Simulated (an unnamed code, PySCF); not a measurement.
# C3H2BrFN2: results and run times by method

C3H2BrFN2 (SMILES Fc1cn[nH]c1Br) has 9 atoms, and is taken here as neutral and with spin multiplicity 1. A run at the CCSD(T)/def2-SVP level (126 basis functions) took 64 s in the unnamed code, on 2 threads of an Intel Xeon at 2.5 GHz (Skylake/Cascade Lake).

Neighbour distances include: C–Br 1.86 Å, C–F 1.32 Å, N–N 1.34 Å, C–N 1.34 to 1.36 Å. Single points, run with the unnamed code. Hardware for each run: 2 threads of an Intel Xeon at 2.5 GHz (Skylake/Cascade Lake).

| Method | Basis | Energy (hartree) | Correlation energy (hartree) | Wall time | Notes |
| --- | --- | --- | --- | --- | --- |
| MP2 | def2-TZVPP (262 functions) | −2896.98307 | −1.39512 | 28 s | 15 frozen orbitals |
| CCSD(T) | def2-SVP (126 functions) | −2896.07530 | −1.18415 | 64 s | 15 frozen orbitals |

No cost ratio is given, since the runs differ in settings.

Another geometry was used too. Neighbour distances include: C–Br 1.87 Å, C–F 1.33 Å, N–N 1.32 Å, C–N 1.32 to 1.35 Å. TDDFT calculation with polarisability, computed with PySCF 2.14.0 (with in-house routines). Settings: def2-SVPD (180 functions); density fitting; PBE0 (6 singlets and 2 triplets). Result: lowest singlet excitation 5.17 eV, HOMO–LUMO gap 6.64 eV.

Neighbour distances include: C–Br 1.87 Å, C–F 1.33 Å, N–N 1.32 Å, C–N 1.32 to 1.35 Å. Single point, run with the unnamed code. Settings: def2-SVP (126 functions); no search from other starts. r²SCAN-D4 took 5.7 s on 2 threads of an Intel Xeon at 2.5 GHz (Skylake/Cascade Lake). Result: energy −2898.25534 hartree, HOMO–LUMO gap 5.18 eV.

The CCSD(T)/def2-SVP run was launched with `dft run input.yaml --threads 2 --pin off --max-ram 5220MiB --events-out events.jsonl --progress --plain --runs-dir runs`.

Each time is the wall time of a single run on a host shared with other jobs, which makes it rough. The unnamed code was a development build of December 2026, and later builds may differ in speed. Unless noted, its times include a search for a lower state from other starts. The results hold for the settings shown, and need not be converged.
